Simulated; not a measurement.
C2H3ClGaNO: results and run times by method

C2H3ClGaNO has 9 atoms, and is taken here with a charge of +1 and with spin multiplicity 2. A run at the B2GP-PLYP/def2-TZVPD level (278 basis functions) finished in 1.8 min, on 4 threads of an Arm Neoverse V1.

Neighbour distances include: Ga–Cl 2.13 Å, Ga–N 1.82 Å, Ga–C 1.90 Å, C–O 1.09 Å. The geometry need not be a minimum. Single point with forces, computed with an electronic-structure code. Settings: def2-TZVP (227 functions); unrestricted. B97 took 2.8 min on 4 threads of an Arm Neoverse V1. Result: energy −2592.63514 hartree.

Another geometry was used too. Neighbour distances include: Ga–Cl 2.18 Å, Ga–N 1.87 Å, Ga–C 1.85 Å, C–O 1.25 Å. The geometry need not be a minimum. Single point, computed with an electronic-structure code. Settings: def2-TZVPD (278 functions); unrestricted. B2GP-PLYP (18 frozen orbitals) took 1.8 min on 4 threads of an Arm Neoverse V1. Result: energy −2591.91439 hartree.

The B2GP-PLYP/def2-TZVPD run was launched with:
    dft run in.yaml --threads 4 --pin off --events-out ev --progress --plain --max-ram 10444MiB

Each time is the wall time of a single run on a host shared with other jobs, which makes it rough. The times of the program are those of a development build of December 2026. Unless noted, its times include a search for a lower state from other starts. The results hold for the settings shown, and need not be converged.
